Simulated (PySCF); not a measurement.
# The cost of calculations on C5H15AlOSi

C5H15AlOSi (SMILES [AlH3-][O+]1CCCC1C[SiH3]) has 23 atoms, and is taken here as neutral and with spin multiplicity 1. An NMR calculation at the PBE0/pcSseg-1 level (225 basis functions) took 88 s in PySCF, on 1 thread of an Arm Neoverse N1.

Neighbour distances include: Al–O 1.98 Å, Si–C 1.89 Å, C–O 1.44 to 1.46 Å, C–C 1.51 to 1.53 Å. NMR calculations, run with PySCF 2.14.0 (with in-house routines). Settings: pcSseg-1 (225 functions); density fitting. Each one ran with 1 thread of an Arm Neoverse N1.
- PBE0 (continuum solvent, water): 88 s; mean C shielding 137.6 ppm, mean H shielding 28.14 ppm, HOMO–LUMO gap 8.17 eV
- WP04: 90 s; mean C shielding 123.5 ppm, mean H shielding 28.79 ppm, HOMO–LUMO gap 7.12 eV

No cost ratio is given, since the runs differ in settings.

Each time is the wall time of a single run on a host shared with other jobs, which makes it rough. The results hold for the settings shown, and need not be converged.
